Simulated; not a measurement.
# Timings for C48H7Cl: PBEsol and HSE06

The system is a slab of composition C48H7Cl. A run at the HSE06 level (56 atoms, 2×2×1 k mesh) finished in 4.2 min, on 7 threads of an Arm Neoverse V2. Every run below took under five minutes.

Starting cell: 56 atoms, edges of 5.026, 5.026 and 25.273 Å, angles of 90°. Relaxation of the atoms, computed with an electronic-structure code. Further output: populations. Settings: plane waves to 420 eV with PAW; a 3×3×1 k mesh; no spin polarisation. PBEsol took 2.2 min on 7 threads of an Arm Neoverse V2. Result: gap 3.33 eV.

Cell: 56 atoms, edges of 5.026, 5.026 and 25.273 Å, angles of 90°. Its atoms' positions may differ from those above. Single point with forces, populations and analysis of states, run with an electronic-structure code. Settings: plane waves to 420 eV with PAW; a 2×2×1 k mesh; no spin polarisation. HSE06 took 4.2 min on 7 threads of an Arm Neoverse V2. Result: gap 4.07 eV, largest force 0.460 eV/Å.

Times are wall-clock times, each measured once on a host shared with other jobs, which makes it rough. The program was a development build of December 2026, and later builds may differ in speed. Gaps lie between the cell's highest filled and lowest empty level on the k mesh. Results belong to these settings; their convergence is not shown here.
